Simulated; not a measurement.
# PbH2O2: results and run times by method

PbH2O2 has 5 atoms, and is taken here as neutral and with spin multiplicity 3, which need not be its ground state. A run at the PBE0-D4/def2-TZVP level (124 basis functions) needed 1.9 s, on 4 threads of an Arm Neoverse V1. Every run below took under ten seconds.

Neighbour distances: Pb–O 2.07 to 2.09 Å, O–H 0.96 Å. Single points, computed with an electronic-structure code. Settings: def2-TZVP (124 functions); unrestricted; no search from other starts; core potential. Hardware for each run: 4 threads of an Arm Neoverse V1.

| Method | Energy (hartree) | Wall time | Notes |
| --- | --- | --- | --- |
| PBE-D4 | −344.38805 | 1.4 s | started from an earlier run |
| r²SCAN-D4 | −344.52738 | 3.2 s | started from an earlier run |
| PBE0-D4 | −344.34235 | 1.9 s |  |

No ratio to PBE-D4 is drawn for r²SCAN-D4 or PBE0-D4, because of different settings or a start from an earlier run.

The PBE0-D4 run was launched with `dft run in.yaml --threads 4 --pin off --events-out ev --progress --plain --max-ram 3916MiB`.

Times are wall-clock times, each measured once on a shared host, where other jobs can slow it. The times of the program are those of a development build of December 2026. The results hold for the settings shown, and need not be converged.
